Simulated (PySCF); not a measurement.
# C3H7FO2Si: results and run times by method

C3H7FO2Si (SMILES CC(=CF)O[SiH2]O) has 14 atoms, and is taken here as neutral and with spin multiplicity 1. An NMR calculation at the PBE0/pcSseg-1 level (161 basis functions) took 38 s in PySCF, on 1 thread of an Arm Neoverse N1. Every run below took under a minute.

Neighbour distances include: Si–O 1.62 to 1.64 Å, C–F 1.36 Å, C–O 1.34 Å, C–C 1.33 to 1.50 Å. NMR calculations, computed with PySCF 2.14.0 (with in-house routines). Settings: pcSseg-1 (161 functions); density fitting. Each one ran with 1 thread of an Arm Neoverse N1.

| Method | Mean C shielding (ppm) | Mean H shielding (ppm) | HOMO–LUMO gap (eV) | Wall time | Notes |
| --- | --- | --- | --- | --- | --- |
| LDA | 81.1 | 27.71 | 5.23 | 22 s |  |
| PBE0 | 87.1 | 28.33 | 7.57 | 38 s | also field gradients and fields on a grid |

No ratio is drawn from the two times, since the runs differ in settings.

Each time is the wall time of a single run on a shared host, where other jobs can slow it. The results hold for the settings shown, and need not be converged.
